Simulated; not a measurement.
What r²SCAN and CCSD(T) cost for C2H9BSSi

C2H9BSSi (SMILES B[Si](C)(C)S) has 14 atoms, and is taken here as neutral and with spin multiplicity 1. A run at the CCSD(T)/def2-SVP level (123 basis functions) needed 7.8 s, on 2 threads of an Intel Xeon 6975P-C (Granite Rapids). Every run below took under a minute.

Neighbour distances include: Si–S 2.18 Å, Si–C 1.89 Å, B–Si 2.02 Å, S–H 1.35 Å. Single points, run with an electronic-structure code. Each run used 2 threads of an Intel Xeon 6975P-C (Granite Rapids).

Method   Basis                       Energy (hartree)  Correlation energy (hartree)  Wall time  Notes
MP2      def2-TZVPP (303 functions)  −792.96399        −0.75719                      9.9 s      13 frozen orbitals
CCSD(T)  def2-SVP (123 functions)    −792.54615        −0.69699                      7.8 s      13 frozen orbitals

No ratio is drawn from the two times, since the runs differ in settings.

Another geometry was used too. Neighbour distances include: Si–S 2.20 Å, Si–C 1.92 Å, B–Si 1.95 Å, S–H 1.32 Å. Single point, computed with an electronic-structure code. Settings: def2-SVP (123 functions); no search from other starts. r²SCAN-D4 took 1.6 s on 2 threads of an Intel Xeon 6975P-C (Granite Rapids). Result: energy −793.75053 hartree, HOMO–LUMO gap 2.52 eV.

The CCSD(T)/def2-SVP run was launched with:
    dft run input.yaml --threads 2 --pin off --max-ram 5220MiB --events-out events.jsonl --progress --plain --runs-dir runs

Times are wall-clock times, each measured once on a host shared with other jobs, which makes it rough. The times of the program are those of a development build of December 2026. Unless noted, its times include a search for a lower state from other starts. The results hold for the settings shown, and need not be converged.
